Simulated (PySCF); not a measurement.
C4H7NO: results and run times by method

C4H7NO (SMILES CC(C)=NC=O) has 13 atoms, and is taken here as neutral and with spin multiplicity 1. A TDDFT calculation at the PBE0/def2-SVPD level (179 basis functions) needed 22 s in PySCF, on 1 thread of an Arm Neoverse V1. Every run below took under a minute.

Neighbour distances: C–O 1.20 Å, C–N 1.26 to 1.34 Å, C–C 1.49 to 1.50 Å, C–H 1.09 to 1.11 Å. TDDFT calculations with polarisability, computed with PySCF 2.14.0 (with in-house routines). Settings: density fitting. Each run used 1 thread of an Arm Neoverse V1.

Method     Basis                      Lowest singlet excitation (eV)  HOMO–LUMO gap (eV)  Wall time  Notes
CAM-B3LYP  IGLO-II (174 functions)    4.87                            9.07                19 s       6 singlets
PBE0       def2-SVPD (179 functions)  4.72                            6.46                22 s       6 singlets and 2 triplets; also fields on a grid
X3LYP      def2-TZVP (228 functions)  4.67                            6.16                22 s       6 singlets and 2 triplets; Tamm–Dancoff

No ratio to CAM-B3LYP/IGLO-II is drawn for PBE0/def2-SVPD or X3LYP/def2-TZVP, since the runs differ in settings.

Times are wall-clock times, each measured once on a host shared with other jobs, which makes it rough. Results belong to these settings; their convergence is not shown here.
